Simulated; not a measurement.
# What PBE and CCSD(T) cost for C2H7BO2Si

C2H7BO2Si (SMILES CBOC1O[SiH2]1) has 13 atoms, and is taken here as neutral and with spin multiplicity 1. A run at the CCSD(T)/def2-TZVPP level (295 basis functions) finished in 11 min, on 4 threads of an Intel Xeon Platinum 8175M (Skylake).

Neighbour distances include: Si–O 1.67 Å, Si–C 1.82 Å, C–O 1.39 to 1.44 Å, B–O 1.36 Å. Single points, computed with an electronic-structure code. Hardware for each run: 4 threads of an Intel Xeon Platinum 8175M (Skylake).

| Method | Basis | Energy (hartree) | Correlation energy (hartree) | HOMO–LUMO gap (eV) | Dipole (D) | Wall time | Notes |
| --- | --- | --- | --- | --- | --- | --- | --- |
| PBE-D4 | def2-TZVPP (295 functions) | −544.89769 | – | 4.56 | 1.62 | 4.3 s | also forces |
| r²SCAN-D4 | def2-TZVPP (295 functions) | −545.18645 | – | 5.06 | 1.68 | 8.0 s | also forces |
| PBE0-D4 | def2-TZVPP (295 functions) | −544.93956 | – | 6.64 | – | 5.5 s |  |
| ωB97M-V | def2-TZVPP (295 functions) | −545.23016 | – | 10.62 | 1.92 | 18 s | also forces |
| ωB97X-V | def2-TZVPP (295 functions) | −545.22528 | – | 11.00 | – | 13 s |  |
| B2PLYP | def2-TZVPP (295 functions) | −545.03252 | – | – | – | 11 s | 10 frozen orbitals |
| MP2 | def2-QZVPP (565 functions) | −544.41142 | −1.10092 | – | – | 44 s | 10 frozen orbitals |
| CCSD(T) | def2-TZVPP (295 functions) | −544.40149 | −1.11248 | – | – | 11 min | 10 frozen orbitals |

On like hardware and at like settings, r²SCAN-D4/def2-TZVPP took about 1.9 times as long as PBE-D4/def2-TZVPP, and ωB97M-V/def2-TZVPP about 4.1 times. No ratio to PBE-D4/def2-TZVPP is drawn for the other higher levels, since the runs differ in settings.

The CCSD(T)/def2-TZVPP run was launched with `dft run in.yaml --threads 4 --pin off --events-out ev --progress --plain --max-ram 10444MiB`.

Each time is the wall time of a single run on a host shared with other jobs, which makes it rough. The times of the program are those of a development build of December 2026. Unless noted, its times include a search for a lower state from other starts. Results belong to these settings; their convergence is not shown here.
